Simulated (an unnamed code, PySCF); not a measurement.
CH5MgNO: results and run times by method

CH5MgNO (SMILES C[O][Mg][NH2]) has 9 atoms, and is taken here as neutral and with spin multiplicity 1. A run at the CCSD(T)/def2-TZVPP level (195 basis functions) finished in 92 s in the unnamed code, on 4 threads of an Arm Neoverse N1.

Neighbour distances include: Mg–O 1.76 Å, Mg–N 1.88 Å, C–O 1.37 Å, N–H 1.01 Å. Single points, run with the unnamed code. Each run used 4 threads of an Arm Neoverse N1.

Method     Basis                       Energy (hartree)  Correlation energy (hartree)  HOMO–LUMO gap (eV)  Dipole (D)  Wall time  Notes
LDA        def2-TZVPP (195 functions)  −368.96123        –                             3.37                –           1.7 s
BLYP-D4    def2-TZVPP (195 functions)  −371.25379        –                             3.24                –           1.9 s
B97M-V     def2-TZVPP (195 functions)  −371.20815        –                             3.64                –           8.0 s
r²SCAN-D4  def2-TZVPP (195 functions)  −371.16957        –                             4.09                0.66        4.2 s      also forces
HSE06-D4   def2-TZVPP (195 functions)  −370.97401        –                             4.67                –           2.6 s
PBE0-D4    def2-TZVPP (195 functions)  −370.98870        –                             5.43                –           2.4 s
ωB97X-V    def2-TZVPP (195 functions)  −371.19730        –                             9.56                –           7.5 s
PBE-QIDH   def2-TZVPP (195 functions)  −370.93074        –                             –                   –           4.2 s      4 frozen orbitals
MP2        def2-QZVPP (384 functions)  −370.76252        −0.92535                      –                   –           14 s       4 frozen orbitals
RPA@PBE    def2-TZVPP (195 functions)  −371.09460        −1.31382                      –                   –           5.5 s      4 frozen orbitals
CCSD(T)    def2-TZVPP (195 functions)  −370.70835        −0.88965                      –                   –           92 s       4 frozen orbitals

With matching settings and hardware, PBE-QIDH/def2-TZVPP took about 2.4 times as long as LDA/def2-TZVPP, RPA@PBE/def2-TZVPP about 3.2 times and CCSD(T)/def2-TZVPP about 53 times. No ratio to LDA/def2-TZVPP is drawn for r²SCAN-D4/def2-TZVPP or MP2/def2-QZVPP, since the runs differ in settings.

Another geometry was used too. Neighbour distances include: Mg–O 1.76 Å, Mg–N 1.88 Å, C–O 1.38 Å, N–H 1.01 Å. Single points, computed with PySCF 2.14.0. Settings: def2-TZVPP (195 functions). Each one ran with 1 thread of an AMD EPYC (Zen 3).

Method     Energy (hartree)  Correlation energy (hartree)  HOMO–LUMO gap (eV)  Dipole (D)  Notes
PBE-D4     −370.96188        –                             3.35                0.71
r²SCAN-D4  −371.16957        –                             4.09                0.66
PBE0-D4    −370.98871        –                             5.43                0.66
B2PLYP     −371.09672        –                             –                   –           4 frozen orbitals
MP2        −370.65581        −0.83710                      –                   –           4 frozen orbitals

No ratio to PBE-D4 is drawn for the higher levels, since the runs differ in settings.

The CCSD(T)/def2-TZVPP run was launched with:
    dft run in.yaml --threads 4 --pin off --events-out ev --progress --plain --max-ram 10444MiB

Times are wall-clock times, each measured once on a shared host, where other jobs can slow it. The unnamed code was a development build of December 2026, and later builds may differ in speed. Unless noted, its times include a search for a lower state from other starts. The results hold for the settings shown, and need not be converged.
